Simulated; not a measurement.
# The cost of calculations on ZrSi4

ZrSi4 has 5 atoms, and is taken here with a charge of +1 and with spin multiplicity 2. A run at the CCSD(T)/def2-TZVP level (188 basis functions) took 12 min, on 4 threads of an Arm Neoverse V2, building on an earlier run.

Neighbour distances: Zr–Si 2.57 to 2.84 Å, Si–Si 2.32 to 2.51 Å. Single points, run with an electronic-structure code. Settings: unrestricted; no search from other starts. Each one ran with 4 threads of an Arm Neoverse V2.

| Method | Basis | Energy (hartree) | Correlation energy (hartree) | Wall time | Notes |
| --- | --- | --- | --- | --- | --- |
| BLYP-D4 | def2-TZVP (188 functions) | −1204.72248 | – | 14 s | core potential; started from an earlier run |
| PBE-D4 | def2-TZVP (188 functions) | −1204.18986 | – | 18 s | core potential; started from an earlier run; also forces |
| r²SCAN-D4 | def2-TZVP (188 functions) | −1204.64997 | – | 17 s | core potential; started from an earlier run |
| HF | STO-3G (63 functions) | −4645.39518 | – | 1.3 s |  |
| B3LYP-D4 | def2-TZVP (188 functions) | −1204.80530 | – | 20 s | core potential; started from an earlier run |
| LC-ωPBE | def2-TZVP (188 functions) | −1204.27879 | – | 18 s | core potential; started from an earlier run |
| PBE0-D4 | def2-TZVP (188 functions) | −1204.24257 | – | 15 s | core potential; started from an earlier run |
| RPA@PBE | def2-TZVP (188 functions) | −1203.00121 | −1.16529 | 9.5 s | 20 frozen orbitals; core potential; started from an earlier run |
| CCSD(T) | def2-TZVP (188 functions) | −1202.71034 | −0.78894 | 12 min | 20 frozen orbitals; core potential; started from an earlier run |

No ratio to PBE-D4/def2-TZVP is drawn for the higher levels, since the runs differ in settings. ⟨S²⟩ of the unrestricted determinant reaches 1.93, against 0.75 for a pure spin state. The T1 diagnostic reaches 0.084, so coupled cluster is less dependable here than usual.

The CCSD(T)/def2-TZVP run was launched with `dft run in.yaml --threads 4 --pin off --events-out ev --progress --plain --max-ram 4787MiB`.

Each time is the wall time of a single run on a host shared with other jobs, which makes it rough. The times of the program are those of a development build of December 2026. Results belong to these settings; their convergence is not shown here.
